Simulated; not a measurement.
# Timings for InGaH3F: r²SCAN, CCSD(T) and more

InGaH3F has 6 atoms, and is taken here as neutral and with spin multiplicity 1. A run at the CCSD(T)/def2-TZVP level (147 basis functions) took 2.6 min, on 1 thread of an Arm Neoverse N1. Every run below took under five minutes.

Neighbour distances: In–Ga 3.16 Å, In–F 2.21 Å, Ga–F 1.96 Å, Ga–H 1.57 to 1.68 Å. Single points, computed with an electronic-structure code. Settings: core potential. Each run used 1 thread of an Arm Neoverse N1.
- PBE0 (def2-TZVPD, 177 functions; also forces): 20 s; energy −2216.39302 hartree, HOMO–LUMO gap 5.47 eV, dipole 3.85 D
- CCSD(T) (def2-TZVP, 147 functions; 14 frozen orbitals): 2.6 min; energy −2214.54815 hartree, correlation energy −0.79438 hartree

No cost ratio is given, since the runs differ in settings.

Another geometry was used too. Neighbour distances: In–Ga 3.00 Å, In–F 2.37 Å, Ga–F 1.95 Å, Ga–H 1.54 to 1.62 Å. Single point, run with an electronic-structure code. Settings: def2-SVP (87 functions); no search from other starts; core potential. r²SCAN-D4 took 5.4 s on 1 thread of an Arm Neoverse N1. Result: energy −2216.38082 hartree, HOMO–LUMO gap 4.29 eV.

The CCSD(T)/def2-TZVP run was launched with `dft run input.yaml --threads 1 --pin off --max-ram 2610MiB --events-out events.jsonl --progress --plain --runs-dir runs`.

Times are wall-clock times, each measured once on a host shared with other jobs, which makes it rough. The times of the program are those of a development build of December 2026. Unless noted, its times include a search for a lower state from other starts. Results belong to these settings; their convergence is not shown here.
